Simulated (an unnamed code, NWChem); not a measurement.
# The cost of calculations on CH4ClFGeSi

CH4ClFGeSi (SMILES F[CH]1[SiH2][GeH]1[Cl]) has 9 atoms, and is taken here as neutral and with spin multiplicity 1. A run at the CCSD(T)/def2-TZVPP level (250 basis functions) finished in 4.1 min in the unnamed code, on 4 threads of an Arm Neoverse V1.

Neighbour distances include: Ge–Cl 2.15 Å, Ge–Si 2.33 Å, Ge–C 2.00 Å, Si–C 1.90 Å. Single points, run with the unnamed code. Hardware for each run: 4 threads of an Arm Neoverse V1.

| Method | Basis | Energy (hartree) | Correlation energy (hartree) | HOMO–LUMO gap (eV) | Dipole (D) | Wall time | Notes |
| --- | --- | --- | --- | --- | --- | --- | --- |
| BLYP-D4 | def2-TZVPP (250 functions) | −2967.15296 | – | 3.79 | – | 2.6 s |  |
| revPBE-D4 | def2-TZVPP (250 functions) | −2966.78872 | – | 3.86 | – | 2.6 s |  |
| B97M-V | def2-TZVPP (250 functions) | −2966.49946 | – | 4.34 | – | 12 s |  |
| r²SCAN-D4 | def2-TZVPP (250 functions) | −2966.98768 | – | 4.27 | 1.69 | 6.5 s | also forces |
| HF | pcseg-2 (227 functions) | −2963.48948 | – | – | – | 11 s |  |
| HSE06-D4 | def2-TZVPP (250 functions) | −2966.42520 | – | 5.01 | – | 4.8 s |  |
| PBE0-D4 | def2-TZVPP (250 functions) | −2966.44545 | – | 5.77 | – | 4.6 s |  |
| r²SCAN0-D4 | def2-TZVPP (250 functions) | −2966.94197 | – | 6.04 | – | 7.5 s |  |
| PBE-QIDH | def2-TZVPP (250 functions) | −2965.91981 | – | – | – | 7.5 s | 21 frozen orbitals |
| MP2 | def2-QZVPP (463 functions) | −2964.85648 | −1.29958 | – | – | 28 s | 21 frozen orbitals |
| RPA@PBE | def2-TZVPP (250 functions) | −2964.97414 | −1.57020 | – | – | 6.5 s | 21 frozen orbitals |
| CCSD(T) | def2-TZVPP (250 functions) | −2964.54172 | −1.05424 | – | – | 4.1 min | 21 frozen orbitals |

With matching settings and hardware, PBE-QIDH/def2-TZVPP took about 2.9 times as long as BLYP-D4/def2-TZVPP, RPA@PBE/def2-TZVPP about 2.5 times and CCSD(T)/def2-TZVPP about 95 times. No ratio to BLYP-D4/def2-TZVPP is drawn for r²SCAN-D4/def2-TZVPP or MP2/def2-QZVPP, since the runs differ in settings.

Neighbour distances include: Ge–Cl 2.15 Å, Ge–Si 2.33 Å, Ge–C 2.00 Å, Si–C 1.90 Å. Single points, computed with NWChem 7.3.0. Each run used 1 thread of an Intel Xeon 6975P-C (Granite Rapids).

| Method | Basis | Energy (hartree) | HOMO–LUMO gap (eV) | Dipole (D) | Notes |
| --- | --- | --- | --- | --- | --- |
| BP86 | 6-31G** (116 functions) | −2967.03865 | 3.77 | 1.74 | also forces |
| HF | def2-SVP (116 functions) | −2962.78829 | 11.91 | 2.08 | also forces |
| PBE0 | def2-SVP (116 functions) | −2965.74635 | 5.90 | 1.65 | also forces |
| B2PLYP | pcseg-1 (111 functions) | −2965.88974 | – | – | 21 frozen orbitals |

No ratio to BP86/6-31G** is drawn for PBE0/def2-SVP or B2PLYP/pcseg-1, since the runs differ in settings.

The CCSD(T)/def2-TZVPP run was launched with `dft run in.yaml --threads 4 --pin off --events-out ev --progress --plain --max-ram 10444MiB`.

Each time is the wall time of a single run on a host shared with other jobs, which makes it rough. The unnamed code was a development build of December 2026, and later builds may differ in speed. Unless noted, its times include a search for a lower state from other starts. The results hold for the settings shown, and need not be converged.
